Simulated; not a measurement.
# The cost of calculations on CH3BrCuGa

CH3BrCuGa has 7 atoms, and is taken here as neutral and with spin multiplicity 1. A run at the r²SCAN-D4/def2-SVP level (124 basis functions) needed 3.9 s, on 2 threads of an Arm Neoverse V1. Every run below took under a minute.

Neighbour distances include: Ga–Br 2.69 Å, Cu–Ga 2.71 Å, C–Br 2.05 Å, Cu–C 1.99 Å. Single points, computed with an electronic-structure code. Hardware for each run: 2 threads of an Arm Neoverse V1.
- r²SCAN-D4 (def2-SVP, 124 functions; no search from other starts): 3.9 s; energy −6178.55320 hartree
- HF (STO-3G, 62 functions): 11 s; energy −6104.94225 hartree

No ratio is drawn from the two times, since the runs differ in settings.

The r²SCAN-D4/def2-SVP run was launched with `dft run input.yaml --threads 2 --pin off --max-ram 4350MiB --events-out events.jsonl --progress --plain --runs-dir runs`.

Each time is the wall time of a single run on a host shared with other jobs, which makes it rough. The program was a development build of December 2026, and later builds may differ in speed. Unless noted, its times include a search for a lower state from other starts. Results belong to these settings; their convergence is not shown here.
